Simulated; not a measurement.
# Timings for In5Ga3N8: PBEsol and HSE06

The system is a periodic cell of composition In5Ga3N8. A run at the HSE06 level (96 atoms, 1×1×1 k mesh) finished in 54 s, on one NVIDIA GB300 GPU and 8 threads of an Arm Neoverse V2. Every run below took under a minute.

Cell: 96 atoms, space group P1, edges of 10.218, 11.783 and 11.013 Å, angles of 90°, 13.81 Å³ per atom. Single point with forces, populations and analysis of states, computed with an electronic-structure code. Settings: plane waves to 420 eV with PAW; a 1×1×1 k mesh; no spin polarisation. HSE06 took 54 s on one NVIDIA GB300 GPU and 8 threads of an Arm Neoverse V2. Result: gap 1.41 eV, largest force 0.147 eV/Å.

Starting cell: 96 atoms, space group P1, edges of 10.207, 11.786 and 11.026 Å, angles of 90°, 13.82 Å³ per atom. Relaxation of the atoms and part of the cell, computed with an electronic-structure code. Further output: populations. Settings: plane waves to 420 eV with PAW; a 1×1×1 shifted k mesh; no spin polarisation; symmetry off. PBEsol took 12 s on one NVIDIA GB300 GPU and 8 threads of an Arm Neoverse V2. Result: relaxed volume 13.81 Å³/atom, gap 1.60 eV.

The HSE06 run was launched with `dft run in.yaml --threads 8 --pin off --max-ram 118750MiB --runs-dir r --events-out ev --progress --plain --backend cuda --devices 0,`.

Times are wall-clock times, each measured once on a host shared with other jobs, which makes it rough. Other jobs may have used the GPU too. The program was a development build of December 2026, and later builds may differ in speed. Gaps are read on the k mesh, which can miss the band edges. Results belong to these settings; their convergence is not shown here.
